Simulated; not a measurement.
# CuAsH4 at 12 levels of theory: results, times and hardware

CuAsH4 has 6 atoms, and is taken here as neutral and with spin multiplicity 1. A run at the CCSD(T)/def2-TZVPD level (138 basis functions) took 13 s, on 4 threads of an Arm Neoverse V1, building on an earlier run. Every run below took under a minute.

Neighbour distances: Cu–As 2.37 Å, As–H 1.51 Å, Cu–H 1.51 Å. Single points, computed with an electronic-structure code. Settings: no search from other starts. Hardware for each run: 4 threads of an Arm Neoverse V1.

| Method | Basis | Energy (hartree) | Correlation energy (hartree) | HOMO–LUMO gap (eV) | Wall time | Notes |
| --- | --- | --- | --- | --- | --- | --- |
| LDA | def2-TZVP (117 functions) | −3872.69951 | – | 3.69 | 0.50 s | started from an earlier run |
| revPBE-D4 | def2-TZVP (117 functions) | −3878.52250 | – | 3.62 | 0.75 s | started from an earlier run |
| B97M-V | def2-TZVP (117 functions) | −3878.03672 | – | 3.84 | 3.5 s | started from an earlier run |
| r²SCAN-D4 | def2-TZVP (117 functions) | −3878.76182 | – | 3.88 | 1.8 s | started from an earlier run |
| HF | STO-3G (40 functions) | −3831.82055 | – | 6.50 | 0.40 s |  |
| HSE06-D4 | def2-TZVP (117 functions) | −3878.26031 | – | 4.72 | 1.2 s | started from an earlier run |
| LC-ωPBE | def2-TZVP (117 functions) | −3878.27757 | – | 10.34 | 1.1 s | started from an earlier run |
| r²SCANh-D4 | def2-TZVP (117 functions) | −3878.73197 | – | 4.63 | 2.0 s | started from an earlier run |
| PBE-QIDH | def2-TZVP (117 functions) | −3877.64791 | – | – | 1.9 s | 18 frozen orbitals; started from an earlier run |
| MP2 | def2-TZVP (117 functions) | −3876.16410 | −0.74379 | – | 0.95 s | 18 frozen orbitals; started from an earlier run |
| RPA@PBE | def2-TZVP (117 functions) | −3876.38352 | −1.03657 | – | 1.6 s | 18 frozen orbitals; started from an earlier run |
| CCSD(T) | def2-TZVPD (138 functions) | −3876.15387 | −0.73241 | – | 13 s | 18 frozen orbitals; started from an earlier run |

No ratio to LDA/def2-TZVP is drawn for the higher levels, because of different settings or a start from an earlier run.

The CCSD(T)/def2-TZVPD run was launched with `dft run in.yaml --threads 4 --pin off --events-out ev --progress --plain --max-ram 3916MiB`.

Each time is the wall time of a single run on a host shared with other jobs, which makes it rough. The times of the program are those of a development build of December 2026. The results hold for the settings shown, and need not be converged.
